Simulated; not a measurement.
# LiLaCdAs2 at 3 levels of theory: results, times and hardware

The system is a crystal of composition LiLaCdAs2. A run at the HSE06 level (5 atoms, 6×6×4 k mesh) took 45 min, on 1 thread of an Intel Xeon at 2.7 GHz.

Cell: 5 atoms, space group P3m1, edges of 4.431, 4.431 and 7.148 Å, angles of 90°, 90° and 120°, 24.31 Å³ per atom. Single points, run with an electronic-structure code. Settings: plane waves to 420 eV with PAW; a 6×6×4 k mesh; no spin polarisation. Each one ran with 1 thread of an Intel Xeon at 2.7 GHz.
- PBE (started from an earlier run; also analysis of states): 16 s; gap 0.92 eV
- PBEsol (also forces, stress, bands on a path, DOS, Bader charges, populations and fields on a grid): 1.7 min; gap 0.86 eV, pressure −2.6 GPa, largest force 0.039 eV/Å
- HSE06 (also forces, stress, bands on a path, DOS, populations and fields on a grid): 45 min; gap 1.32 eV, pressure −0.8 GPa, largest force 0.091 eV/Å

No ratio to PBE is drawn for HSE06, since the runs differ in settings. From PBE to HSE06 the gap goes from 0.92 to 1.32 eV.

The HSE06 run was launched with `dft run input.yaml --threads 1 --pin off --max-ram 2560MiB --backend cpu --events-out ev --progress --plain --runs-dir out`.

Times are wall-clock times, each measured once on a host shared with other jobs, which makes it rough. The program was a development build of December 2026, and later builds may differ in speed. Gaps are read on the k mesh, which can miss the band edges. Results belong to these settings; their convergence is not shown here.
